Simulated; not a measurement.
# Timings for GeSi2NH9: B3LYP and PBE0

GeSi2NH9 has 13 atoms, and is taken here with a charge of +1 and with spin multiplicity 2. A run at the PBE0/def2-TZVPD level (258 basis functions) took 16 s, on 2 threads of an Intel Xeon at 2.7 GHz.

Neighbour distances: Ge–N 1.88 Å, Si–N 1.76 Å, Ge–H 1.54 Å, Si–H 1.49 to 1.50 Å. Single point, computed with an electronic-structure code. Settings: def2-TZVPD (258 functions); unrestricted. PBE0 took 16 s on 2 threads of an Intel Xeon at 2.7 GHz. Result: energy −2715.31191 hartree.

Another geometry was used too. Neighbour distances: Ge–N 1.87 Å, Si–N 1.74 to 1.76 Å, Ge–H 1.54 Å, Si–H 1.49 to 1.50 Å. Single point with forces, computed with an electronic-structure code. Settings: def2-SVP (127 functions); unrestricted. B3LYP-D4 took 4.6 s on 1 thread of an AMD EPYC 9R45 (Zen 5). Result: energy −2715.46800 hartree.

The PBE0/def2-TZVPD run was launched with `dft run input.yaml --threads 2 --pin off --max-ram 4350MiB --events-out events.jsonl --progress --plain --runs-dir runs`.

Each time is the wall time of a single run on a shared host, where other jobs can slow it. The program was a development build of December 2026, and later builds may differ in speed. Unless noted, its times include a search for a lower state from other starts. Results belong to these settings; their convergence is not shown here.
